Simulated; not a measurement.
# C3H3BBrNO at 3 levels of theory: results, times and hardware

C3H3BBrNO (SMILES Bc1nc(Br)co1) has 10 atoms, and is taken here as neutral and with spin multiplicity 1. A run at the CCSD(T)/def2-SVP level (131 basis functions) finished in 18 s, on 2 threads of an Intel Xeon 6975P-C (Granite Rapids). Every run below took under a minute.

Neighbour distances include: C–Br 1.87 Å, C–O 1.33 to 1.39 Å, C–N 1.32 to 1.35 Å, C–C 1.38 Å. Single points, computed with an electronic-structure code. Hardware for each run: 2 threads of an Intel Xeon 6975P-C (Granite Rapids).
- MP2 (def2-TZVPP, 276 functions; 15 frozen orbitals): 9.3 s; energy −2843.08440 hartree, correlation energy −1.26920 hartree
- CCSD(T) (def2-SVP, 131 functions; 15 frozen orbitals): 18 s; energy −2842.29361 hartree, correlation energy −1.10500 hartree

No ratio is drawn from the two times, since the runs differ in settings.

Another geometry was used too. Neighbour distances include: C–Br 1.86 Å, C–O 1.33 to 1.36 Å, C–N 1.31 to 1.34 Å, C–C 1.38 Å. Single point, computed with an electronic-structure code. Settings: def2-SVP (131 functions); no search from other starts. r²SCAN-D4 took 1.9 s on 2 threads of an Intel Xeon 6975P-C (Granite Rapids). Result: energy −2844.39165 hartree, HOMO–LUMO gap 3.36 eV.

The CCSD(T)/def2-SVP run was launched with `dft run input.yaml --threads 2 --pin off --max-ram 5220MiB --events-out events.jsonl --progress --plain --runs-dir runs`.

Each time is the wall time of a single run on a shared host, where other jobs can slow it. The times of the program are those of a development build of December 2026. Unless noted, its times include a search for a lower state from other starts. The results hold for the settings shown, and need not be converged.
